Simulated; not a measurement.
# What PBE and CCSD(T) cost for C3H9FO3Zr

C3H9FO3Zr has 17 atoms, and is taken here as neutral and with spin multiplicity 1. A run at the CCSD(T)/def2-SVP level (167 basis functions) took 45 s, on 8 threads of an Intel Xeon Platinum 8375C (Ice Lake). Every run below took under a minute.

Neighbour distances: Zr–F 1.93 Å, Zr–O 1.92 Å, C–O 1.38 Å, C–H 1.10 Å. Single points, run with an electronic-structure code. Settings: core potential. Hardware for each run: 8 threads of an Intel Xeon Platinum 8375C (Ice Lake).

| Method | Basis | Energy (hartree) | Dipole (D) | Wall time | Notes |
| --- | --- | --- | --- | --- | --- |
| LDA | def2-TZVPP | −489.27909 | 2.78 | 3.0 s | also forces |
| PBE-D4 | def2-TZVPP | −492.28439 | 2.62 | 4.0 s | also forces |
| B97M-V | def2-TZVPP | −492.66299 | 2.55 | 11 s | also forces |
| r²SCAN-D4 | def2-TZVPP | −492.56048 | 2.65 | 5.7 s | also forces |
| B3LYP-D4 | def2-TZVPP | −492.80688 | 2.71 | 6.3 s | also forces |
| PBE0-D4 | def2-TZVPP | −492.26706 | 2.70 | 6.0 s | also forces |
| ωB97M-V | def2-TZVPP | −492.51125 | 2.66 | 14 s | also forces |
| PBE-QIDH | def2-TZVPP | −492.14257 | – | 9.8 s |  |
| MP2 | def2-TZVPP | −491.69448 | – | 6.7 s |  |
| CCSD(T) | def2-SVP (167 functions) | −490.82730 | – | 45 s |  |

With matching settings and hardware, r²SCAN-D4/def2-TZVPP took about 1.4 times as long as PBE-D4/def2-TZVPP, and ωB97M-V/def2-TZVPP about 3.6 times. No ratio to PBE-D4/def2-TZVPP is drawn for PBE-QIDH/def2-TZVPP, MP2/def2-TZVPP or CCSD(T)/def2-SVP, since the runs differ in settings.

The CCSD(T)/def2-SVP run was launched with `dft run input.yaml --threads 8 --pin off --max-ram 18432MiB --backend cpu --events-out ev --progress --plain --runs-dir out`.

Times are wall-clock times, each measured once on a shared host, where other jobs can slow it. The times of the program are those of a development build of December 2026. Unless noted, its times include a search for a lower state from other starts. The results hold for the settings shown, and need not be converged.
